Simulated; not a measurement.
# Na8Cl8 at 2 levels of theory: results, times and hardware

Na8Cl8 has 16 atoms, and is taken here with a charge of −1 and with spin multiplicity 2. A run at the PBE0-D4/def2-SVP level (264 basis functions) needed 16 s, on 6 threads of an Intel Xeon 6975P-C (Granite Rapids). Every run below took under a minute.

Neighbour distances: Na–Cl 2.61 to 2.70 Å, Na–Na 3.44 to 4.08 Å. Single points, run with an electronic-structure code. Settings: def2-SVP (264 functions); unrestricted; no search from other starts. Hardware for each run: 6 threads of an Intel Xeon 6975P-C (Granite Rapids).
- PBE-D4 (started from an earlier run): 7.0 s; energy −4976.97237 hartree
- PBE0-D4: 16 s; energy −4977.41465 hartree

No ratio is drawn from the two times, since the runs differ in settings. The highest filled level lies above zero in at least one run, where the extra charge is then held only by the finite basis.

The PBE0-D4 run was launched with `dft run in.yaml --threads 6 --pin off --events-out ev --progress --plain --max-ram 7833MiB`.

Times are wall-clock times, each measured once on a host shared with other jobs, which makes it rough. The program was a development build of December 2026, and later builds may differ in speed. Results belong to these settings; their convergence is not shown here.
